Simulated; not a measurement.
The cost of calculations on CHClF2Ge

CHClF2Ge (SMILES F[CH](F)[Ge][Cl]) has 6 atoms, and is taken here as neutral and with spin multiplicity 1. A run at the CCSD(T)/def2-SVP level (97 basis functions) took 16 s, on 1 thread of an Arm Neoverse V1.

Neighbour distances: Ge–Cl 2.21 Å, Ge–C 2.06 Å, C–F 1.36 to 1.38 Å, C–H 1.10 Å. Single points, computed with an electronic-structure code. Hardware for each run: 1 thread of an Arm Neoverse V1.

Method   Basis                       Energy (hartree)  Correlation energy (hartree)  HOMO–LUMO gap (eV)  Dipole (D)  Wall time  Notes
PBE0     def2-TZVPD (226 functions)  −2775.08294       –                             4.05                1.05        17 s       also forces
MP2      def2-TZVPP (197 functions)  −2773.39109       −1.07012                      –                   –           8.7 s      17 frozen orbitals
CCSD(T)  def2-SVP (97 functions)     −2772.47964       −0.87966                      –                   –           16 s       17 frozen orbitals

No ratio to PBE0/def2-TZVPD is drawn for MP2/def2-TZVPP or CCSD(T)/def2-SVP, since the runs differ in settings.

Another geometry was used too. Neighbour distances: Ge–Cl 2.12 Å, Ge–C 2.13 Å, C–F 1.36 to 1.40 Å, C–H 1.10 Å. Single point, run with an electronic-structure code. Settings: def2-SVP (97 functions); no search from other starts. r²SCAN-D4 took 3.3 s on 1 thread of an Arm Neoverse V1. Result: energy −2774.86815 hartree, HOMO–LUMO gap 2.48 eV.

The CCSD(T)/def2-SVP run was launched with:
    dft run input.yaml --threads 1 --pin off --max-ram 2610MiB --events-out events.jsonl --progress --plain --runs-dir runs

Each time is the wall time of a single run on a shared host, where other jobs can slow it. The times of the program are those of a development build of December 2026. Unless noted, its times include a search for a lower state from other starts. The results hold for the settings shown, and need not be converged.
